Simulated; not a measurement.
How long does CCSD(T) take for C2H7GeN?

C2H7GeN (SMILES N=C[CH2][GeH3]) has 11 atoms, and is taken here as neutral and with spin multiplicity 1. A run at the CCSD(T)/def2-TZVPP level (239 basis functions) needed 3.1 min, on 4 threads of an Arm Neoverse V1.

Neighbour distances include: Ge–C 1.98 Å, C–N 1.27 Å, C–C 1.49 Å, Ge–H 1.54 Å. Single points, run with an electronic-structure code. Hardware for each run: 4 threads of an Arm Neoverse V1.

Method        Basis                       Energy (hartree)  Correlation energy (hartree)  HOMO–LUMO gap (eV)  Dipole (D)  Wall time  Notes
BLYP-D4       def2-TZVPP (239 functions)  −2212.21121       –                             4.70                –           2.3 s
revPBE-D4     def2-TZVPP (239 functions)  −2212.02609       –                             4.73                –           2.3 s
B97M-V        def2-TZVPP (239 functions)  −2211.81061       –                             5.50                –           10 s
r²SCAN-D4     def2-TZVPP (239 functions)  −2212.11351       –                             5.22                2.53        5.5 s      also forces
CAM-B3LYP-D4  def2-TZVPP (239 functions)  −2212.25762       –                             9.84                –           3.8 s
HSE06-D4      def2-TZVPP (239 functions)  −2211.77433       –                             6.47                –           3.4 s
PBE0-D4       def2-TZVPP (239 functions)  −2211.78228       –                             7.26                –           3.3 s
B2PLYP        def2-TZVPP (239 functions)  −2211.71392       –                             –                   –           6.0 s      12 frozen orbitals
MP2           def2-QZVPP (470 functions)  −2210.80372       −1.10289                      –                   –           27 s       12 frozen orbitals
RPA@PBE       def2-TZVPP (239 functions)  −2210.90868       −1.31532                      –                   –           7.0 s      12 frozen orbitals
CCSD(T)       def2-TZVPP (239 functions)  −2210.52515       −0.87271                      –                   –           3.1 min    12 frozen orbitals

With matching settings and hardware, B2PLYP/def2-TZVPP took about 2.6 times as long as BLYP-D4/def2-TZVPP, RPA@PBE/def2-TZVPP about 3.0 times and CCSD(T)/def2-TZVPP about 81 times. No ratio to BLYP-D4/def2-TZVPP is drawn for r²SCAN-D4/def2-TZVPP or MP2/def2-QZVPP, since the runs differ in settings.

The CCSD(T)/def2-TZVPP run was launched with:
    dft run in.yaml --threads 4 --pin off --events-out ev --progress --plain --max-ram 10444MiB

Times are wall-clock times, each measured once on a host shared with other jobs, which makes it rough. The times of the program are those of a development build of December 2026. Unless noted, its times include a search for a lower state from other starts. Results belong to these settings; their convergence is not shown here.
